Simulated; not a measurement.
# Timings for GaNH2O: r²SCAN, CCSD(T) and more

GaNH2O (SMILES [NH2][Ga+][O-]) has 5 atoms, and is taken here as neutral and with spin multiplicity 1. A run at the CCSD(T)/def2-TZVPP level (138 basis functions) took 80 s, on 1 thread of an AMD EPYC (Zen 3).

Neighbour distances: Ga–O 1.66 Å, Ga–N 1.83 Å, N–H 1.02 Å. Single points, computed with an electronic-structure code. Each one ran with 1 thread of an AMD EPYC (Zen 3).
- PBE0 (def2-TZVPD, 149 functions; also forces): 11 s; energy −2055.68117 hartree, HOMO–LUMO gap 5.66 eV, dipole 5.41 D
- CCSD(T) (def2-TZVPP, 138 functions; 11 frozen orbitals): 80 s; energy −2054.46335 hartree, correlation energy −0.71497 hartree

No cost ratio is given, since the runs differ in settings.

Another geometry was used too. Neighbour distances: Ga–O 1.62 Å, Ga–N 1.85 Å, N–H 1.02 Å. Single point, run with an electronic-structure code. Settings: def2-SVP (70 functions); no search from other starts. r²SCAN-D4 took 2.9 s on 1 thread of an AMD EPYC (Zen 3). Result: energy −2055.59252 hartree.

The CCSD(T)/def2-TZVPP run was launched with `dft run input.yaml --threads 1 --pin off --max-ram 2610MiB --events-out events.jsonl --progress --plain --runs-dir runs`.

Times are wall-clock times, each measured once on a host shared with other jobs, which makes it rough. The times of the program are those of a development build of December 2026. Unless noted, its times include a search for a lower state from other starts. The results hold for the settings shown, and need not be converged.
